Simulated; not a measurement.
# What HF and r²SCAN cost for SiH4Se2S

SiH4Se2S (SMILES [SiH3]S[Se][SeH]) has 8 atoms, and is taken here as neutral and with spin multiplicity 1. A run at the r²SCAN-D4/def2-SVP level (120 basis functions) finished in 9.0 s, on 2 threads of an AMD EPYC (Zen 3). Every run below took under ten seconds.

Neighbour distances include: Se–Se 2.30 Å, Se–S 2.20 Å, Si–S 2.17 Å, Se–H 1.46 Å. Single points, run with an electronic-structure code. Each one ran with 2 threads of an AMD EPYC (Zen 3).

| Method | Basis | Energy (hartree) | Wall time | Notes |
| --- | --- | --- | --- | --- |
| r²SCAN-D4 | def2-SVP (120 functions) | −5492.36755 | 9.0 s | no search from other starts |
| HF | STO-3G (58 functions) | −5428.26476 | 2.0 s |  |

No cost ratio is given, since the runs differ in settings.

The r²SCAN-D4/def2-SVP run was launched with `dft run input.yaml --threads 2 --pin off --max-ram 4350MiB --events-out events.jsonl --progress --plain --runs-dir runs`.

Each time is the wall time of a single run on a shared host, where other jobs can slow it. The times of the program are those of a development build of December 2026. Unless noted, its times include a search for a lower state from other starts. The results hold for the settings shown, and need not be converged.
